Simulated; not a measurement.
# Timings for Hf4Si4O17: PBE, HSE06 and more

The system is a supercell of composition Hf4Si4O17 with a charge of −2 per cell. A run at the HSE06 level (25 atoms, 1×1×1 shifted k mesh) finished in 9.0 s, on one NVIDIA H100 GPU and 2 threads of an AMD EPYC 7R13 (Zen 3), building on an earlier run.

Cell: 25 atoms, edges of 6.647, 6.647 and 6.015 Å, angles of 90°, 10.63 Å³ per atom. Single points with forces, computed with an electronic-structure code. Settings: a 1×1×1 shifted k mesh; no spin polarisation. Each one ran with one NVIDIA H100 GPU and 2 threads of an AMD EPYC 7R13 (Zen 3).

| Method | Basis | Gap (eV) | Largest force (eV/Å) | Wall time | Notes |
| --- | --- | --- | --- | --- | --- |
| PBE | PAW (an earlier set), 550 eV | 4.20 | 0.028 | 4.0 s |  |
| r²SCAN | PAW (an earlier set), 500 eV | 4.66 | 0.377 | 4.1 s |  |
| HSE06 | PAW (an earlier set), 420 eV | 5.92 | 0.475 | 9.0 s | started from an earlier run; also populations and analysis of states |

No ratio to PBE is drawn for r²SCAN or HSE06, since the runs differ in settings.

Times are wall-clock times, each measured once on a shared host, where other jobs can slow it. Other jobs may have used the GPU too. The times of the program are those of a development build of December 2026. Gaps lie between the cell's highest filled and lowest empty level on the k mesh. The 1×1×1 mesh is coarse, and a denser one would cost more. Results belong to these settings; their convergence is not shown here.
